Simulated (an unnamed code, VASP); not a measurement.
# SrCdI4 at 2 levels of theory: results, times and hardware

The system is a crystal of composition SrCdI4. A relaxation of cell and atoms at the r²SCAN+rVV10 level (6 atoms, 4×4×4 k mesh) finished in 89 s in the unnamed code, on 2 threads of an AMD EPYC 7R13 (Zen 3).

Starting cell: 6 atoms, space group I-4, edges of 6.749 Å, angles of 112.3°, 112.3° and 103.9°, 39.16 Å³ per atom. Relaxation of cell and atoms, run with the unnamed code. Settings: plane waves to 500 eV with PAW; a 4×4×4 k mesh; no spin polarisation. r²SCAN+rVV10 took 89 s on 2 threads of an AMD EPYC 7R13 (Zen 3). Result: relaxed volume 39.85 Å³/atom, gap 2.31 eV.

The cell is the same as at the start above. Single point with forces and stress, run with VASP 6.6.1. Settings: plane waves to 500 eV with PAW (Cd, I, Sr_sv); a 4×4×4 k mesh; no spin polarisation. PBEsol result: gap 1.92 eV, pressure 0.1 GPa, largest force 0.034 eV/Å.

The r²SCAN+rVV10 run was launched with `dft run input.yaml --threads 2 --pin off --max-ram 29491MiB --backend cpu --events-out ev --progress --plain --runs-dir out`.

Each time is the wall time of a single run on a shared host, where other jobs can slow it. The times of the unnamed code are those of a development build of December 2026. Gaps are read on the k mesh, which can miss the band edges. The results hold for the settings shown, and need not be converged.
